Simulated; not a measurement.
# What PBE and PBE0 cost for C3H13HfNSi

C3H13HfNSi has 19 atoms, and is taken here with a charge of −1 and with spin multiplicity 2. A run at the PBE0-D4/def2-TZVPD level (351 basis functions) took 73 s, on 4 threads of an Arm Neoverse V2.

Neighbour distances include: Hf–Si 3.33 Å, Hf–N 2.05 Å, Hf–C 2.22 Å, Si–N 1.76 Å. Single points, run with an electronic-structure code. Settings: def2-TZVPD (351 functions); unrestricted; no search from other starts; core potential. Each run used 4 threads of an Arm Neoverse V2.

| Method | Energy (hartree) | Wall time | Notes |
| --- | --- | --- | --- |
| PBE-D4 | −514.15596 | 33 s | started from an earlier run |
| r²SCAN-D4 | −514.40972 | 68 s | started from an earlier run |
| PBE0-D4 | −514.17317 | 73 s |  |

No ratio to PBE-D4 is drawn for r²SCAN-D4 or PBE0-D4, because of different settings or a start from an earlier run. The highest filled level lies above zero in at least one run, where the extra charge is then held only by the finite basis.

The PBE0-D4 run was launched with `dft run in.yaml --threads 4 --pin off --events-out ev --progress --plain --max-ram 4787MiB`.

Each time is the wall time of a single run on a host shared with other jobs, which makes it rough. The program was a development build of December 2026, and later builds may differ in speed. Results belong to these settings; their convergence is not shown here.
